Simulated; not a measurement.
Timings for NaBS: r²SCAN, CCSD(T) and more

NaBS (SMILES [Na][B]=S) has 3 atoms, and is taken here as neutral and with spin multiplicity 1. A run at the CCSD(T)/def2-TZVPP level (105 basis functions) finished in 4.2 s, on 1 thread of an Arm Neoverse V1. Every run below took under ten seconds.

Neighbour distances: B–S 1.64 Å, Na–B 2.42 Å. Single points, computed with an electronic-structure code. Each run used 1 thread of an Arm Neoverse V1.

Method   Basis                       Energy (hartree)  Correlation energy (hartree)  HOMO–LUMO gap (eV)  Dipole (D)  Wall time  Notes
PBE0     def2-TZVPD (118 functions)  −585.08058        –                             4.39                9.43        3.3 s      also forces
CCSD(T)  def2-TZVPP (105 functions)  −584.56893        −0.47319                      –                   –           4.2 s      7 frozen orbitals

No ratio is drawn from the two times, since the runs differ in settings.

Another geometry was used too. Neighbour distances: B–S 1.61 Å, Na–B 2.26 Å. Single point, run with an electronic-structure code. Settings: def2-SVP (47 functions); no search from other starts. r²SCAN-D4 took 1.3 s on 1 thread of an Arm Neoverse V1. Result: energy −585.05935 hartree.

The CCSD(T)/def2-TZVPP run was launched with:
    dft run input.yaml --threads 1 --pin off --max-ram 2610MiB --events-out events.jsonl --progress --plain --runs-dir runs

Times are wall-clock times, each measured once on a host shared with other jobs, which makes it rough. The times of the program are those of a development build of December 2026. Unless noted, its times include a search for a lower state from other starts. Results belong to these settings; their convergence is not shown here.
